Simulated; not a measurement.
# CH8N2Si2: results and run times by method

CH8N2Si2 has 13 atoms, and is taken here with a charge of +1 and with spin multiplicity 2. A run at the BHLYP/def2-mTZVPP level (161 basis functions) needed 6.5 s, on 4 threads of an Intel Xeon Platinum 8175M (Skylake). Every run below took under ten seconds.

Neighbour distances include: Si–N 1.73 to 1.84 Å, C–N 1.12 Å, Si–H 1.39 to 1.57 Å, N–H 1.06 Å. No bond of normal length joins CH7N2Si2 and H, which come within 1.38 Å. The geometry need not be a minimum. Single point with forces, computed with an electronic-structure code. Settings: STO-3G (41 functions); unrestricted; density fitting. CAM-B3LYP-D4 took 1.4 s on 4 threads of an Intel Xeon Platinum 8175M (Skylake). Result: energy −722.31501 hartree.

Another geometry was used too. Neighbour distances include: Si–N 1.67 to 1.83 Å, C–N 1.30 Å, Si–H 1.47 to 1.54 Å, N–H 1.06 Å. The geometry need not be a minimum. Single point, run with an electronic-structure code. Settings: def2-mTZVPP (161 functions); unrestricted. BHLYP took 6.5 s on 4 threads of an Intel Xeon Platinum 8175M (Skylake). Result: energy −731.06257 hartree.

The BHLYP/def2-mTZVPP run was launched with `dft run in.yaml --threads 4 --pin off --events-out ev --progress --plain --max-ram 10444MiB`.

Each time is the wall time of a single run on a shared host, where other jobs can slow it. The program was a development build of December 2026, and later builds may differ in speed. Unless noted, its times include a search for a lower state from other starts. Results belong to these settings; their convergence is not shown here.
